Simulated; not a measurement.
AlSi2H4F: results and run times by method

AlSi2H4F has 8 atoms, and is taken here as neutral and with spin multiplicity 1. A run at the r²SCAN-D4/def2-SVP level (88 basis functions) took 3.9 s, on 1 thread of an Intel Xeon at 2.5 GHz (Skylake/Cascade Lake).

Neighbour distances include: Si–Si 2.29 Å, Al–Si 2.50 Å, Al–F 1.68 Å, Si–H 1.50 to 1.51 Å. Single points, computed with an electronic-structure code. Each one ran with 1 thread of an Intel Xeon at 2.5 GHz (Skylake/Cascade Lake).

Method     Basis                    Energy (hartree)  HOMO–LUMO gap (eV)  Wall time  Notes
r²SCAN-D4  def2-SVP (88 functions)  −923.13468        1.82                3.9 s      no search from other starts
HF         STO-3G (36 functions)    −910.47091        –                   0.55 s

No ratio is drawn from the two times, since the runs differ in settings.

The r²SCAN-D4/def2-SVP run was launched with:
    dft run input.yaml --threads 1 --pin off --max-ram 2610MiB --events-out events.jsonl --progress --plain --runs-dir runs

Each time is the wall time of a single run on a shared host, where other jobs can slow it. The program was a development build of December 2026, and later builds may differ in speed. Unless noted, its times include a search for a lower state from other starts. The results hold for the settings shown, and need not be converged.
